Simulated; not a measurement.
# How long does r²SCAN take for CH5SSi?

CH5SSi (SMILES C[SH]=[SiH-]) has 8 atoms, and is taken here with a charge of −1 and with spin multiplicity 1. A run at the r²SCAN-D4/def2-SVPD level (111 basis functions) finished in 2.0 s, on 2 threads of an Arm Neoverse V1. Every run below took under ten seconds.

Neighbour distances include: Si–S 1.95 Å, C–S 1.80 Å, S–H 1.32 Å, Si–H 1.27 Å. Single points, computed with an electronic-structure code. Hardware for each run: 2 threads of an Arm Neoverse V1.

| Method | Basis | Energy (hartree) | Wall time | Notes |
| --- | --- | --- | --- | --- |
| r²SCAN-D4 | def2-SVPD (111 functions) | −728.22243 | 2.0 s | no search from other starts |
| HF | STO-3G (28 functions) | −718.27765 | 0.16 s |  |

No cost ratio is given, since the runs differ in settings.

The r²SCAN-D4/def2-SVPD run was launched with `dft run input.yaml --threads 2 --pin off --max-ram 4350MiB --events-out events.jsonl --progress --plain --runs-dir runs`.

Times are wall-clock times, each measured once on a host shared with other jobs, which makes it rough. The times of the program are those of a development build of December 2026. Unless noted, its times include a search for a lower state from other starts. Results belong to these settings; their convergence is not shown here.
